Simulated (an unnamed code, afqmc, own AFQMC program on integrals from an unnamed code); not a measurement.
# The cost of calculations on GaHS2

GaHS2 has 4 atoms, and is taken here as neutral and with spin multiplicity 1. A run at the CCSDT(Q)/cc-pVDZ level (68 basis functions) finished in 32 s in the unnamed code, on 1 thread of an Arm Neoverse V1.

Neighbour distances: Ga–S 2.17 Å, S–S 2.21 Å, Ga–H 1.53 Å. Single points, run with the unnamed code. Hardware for each run: 1 thread of an Arm Neoverse V1.

| Method | Basis | Energy (hartree) | Correlation energy (hartree) | HOMO–LUMO gap (eV) | Dipole (D) | Wall time | Notes |
| --- | --- | --- | --- | --- | --- | --- | --- |
| PBE | cc-pVDZ (68 functions) | −2721.20087 | – | 2.46 | – | 2.0 s |  |
| revPBE | cc-pVDZ (68 functions) | −2721.54826 | – | – | – | 2.0 s |  |
| r²SCAN | cc-pVDZ (68 functions) | −2721.76697 | – | – | 3.17 | 5.5 s | also forces |
| HF | cc-pVDZ (68 functions) | −2718.88238 | – | – | – | 2.7 s | unrestricted |
| B3LYP | cc-pVDZ (68 functions) | −2721.91079 | – | – | – | 2.9 s |  |
| PBE0 | cc-pVDZ (68 functions) | −2721.30396 | – | 4.53 | 3.24 | 3.5 s | also forces |
| r²SCANh | cc-pVDZ (68 functions) | −2721.75251 | – | – | – | 5.5 s |  |
| B2PLYP | cc-pVDZ (68 functions) | −2721.13393 | – | – | – | 3.9 s | 24 frozen orbitals |
| MP2 | STO-3G (37 functions) | −2687.92925 | −0.08799 | – | – | 0.36 s | 24 frozen orbitals |
| RPA@PBE | cc-pVDZ (68 functions) | −2719.37245 | −0.53128 | – | – | 3.1 s | 24 frozen orbitals |
| BCCD | cc-pVDZ (68 functions) | −2719.22593 | −0.34355 | – | – | 2.1 s | 24 frozen orbitals |
| BCCD(T) | cc-pVDZ (68 functions) | −2719.23958 | −0.35719 | – | – | 2.2 s | 24 frozen orbitals |
| CCSDT(Q) | cc-pVDZ (68 functions) | −2719.24178 | −0.35939 | – | – | 32 s | 24 frozen orbitals |

With matching settings and hardware, B2PLYP/cc-pVDZ took about 1.9 times as long as PBE/cc-pVDZ, RPA@PBE/cc-pVDZ about 1.5 times and BCCD(T)/cc-pVDZ about 1.1 times. No ratio to PBE/cc-pVDZ is drawn for some of the others, because of different settings or possibly different loads on the hosts.

The geometry is the same as above. Single point, run with afqmc (an in-house AFQMC program). Settings: cc-pVDZ (68 functions); 16 correlated electrons; integrals made beforehand. AFQMC/HF (phaseless, with the HF trial state; statistical error 2.52 millihartree) result: energy −2719.24126 hartree.

The CCSDT(Q)/cc-pVDZ run was launched with `dft run in.yaml --threads 1 --pin off --events-out ev --progress --plain --max-ram 1843MiB`.

Times are wall-clock times, each measured once on a shared host, where other jobs can slow it. The unnamed code was a development build of December 2026, and later builds may differ in speed. Unless noted, its times include a search for a lower state from other starts. Results belong to these settings; their convergence is not shown here.
